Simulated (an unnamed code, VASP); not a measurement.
# TiGe2Se4: PBEsol and r²SCAN

The system is a crystal of composition TiGe2Se4. A relaxation of cell and atoms at the r²SCAN+rVV10 level (7 atoms, 6×6×6 k mesh) needed 2.1 min in the unnamed code, on 4 threads of an Arm Neoverse V1.

Starting cell: 7 atoms, space group I-4, edges of 7.082 Å, angles of 132.5°, 132.5° and 69.5°, 27.08 Å³ per atom. Relaxation of cell and atoms, run with the unnamed code. Settings: plane waves to 500 eV with PAW; a 6×6×6 k mesh; no spin polarisation. r²SCAN+rVV10 took 2.1 min on 4 threads of an Arm Neoverse V1. Result: relaxed volume 27.73 Å³/atom, gap 0.14 eV.

The cell is the same as at the start above. Single point with forces, stress and fields on a grid, run with VASP 6.6.1. Settings: plane waves to 500 eV with PAW (Ge_d, Se, Ti_sv); a 6×6×6 k mesh; no spin polarisation; PBEsol. Result: gap 0.03 eV, pressure 0.1 GPa, largest force 0.013 eV/Å.

The r²SCAN+rVV10 run was launched with `dft run input.yaml --threads 4 --pin off --max-ram 4608MiB --backend cpu --events-out ev --progress --plain --runs-dir out`.

Each time is the wall time of a single run on a host shared with other jobs, which makes it rough. The unnamed code was a development build of December 2026, and later builds may differ in speed. Gaps are read on the k mesh, which can miss the band edges. Results belong to these settings; their convergence is not shown here.
